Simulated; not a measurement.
Mo4AlS8: results and run times by method

The system is a crystal of composition Mo4AlS8. A run at the r²SCAN level (13 atoms, 6×6×6 k mesh) took 2.6 min, on 1 thread of an Arm Neoverse V1. Every run below took under five minutes.

Cell: 13 atoms, space group R3m, edges of 6.908 Å, angles of 60.7°, 18.21 Å³ per atom. Single points with forces, stress, populations and field gradients, run with an electronic-structure code. Settings: a 6×6×6 k mesh; no spin polarisation. Hardware for each run: 1 thread of an Arm Neoverse V1.

Method  Basis        Gap (eV)  Pressure (GPa)  Largest force (eV/Å)  Wall time  Notes
LDA     PAW, 420 eV  none      −7.9            0.584                 65 s
PBE     PAW, 420 eV  none      −0.8            0.169                 60 s
r²SCAN  PAW, 500 eV  none      −2.2            0.408                 2.6 min    also fields on a grid

No ratio to PBE is drawn for r²SCAN, since the runs differ in settings.

The r²SCAN run was launched with:
    dft run input.yaml --threads 1 --pin off --max-ram 2560MiB --backend cpu --events-out ev --progress --plain --runs-dir out

Each time is the wall time of a single run on a host shared with other jobs, which makes it rough. The program was a development build of December 2026, and later builds may differ in speed. The results hold for the settings shown, and need not be converged.
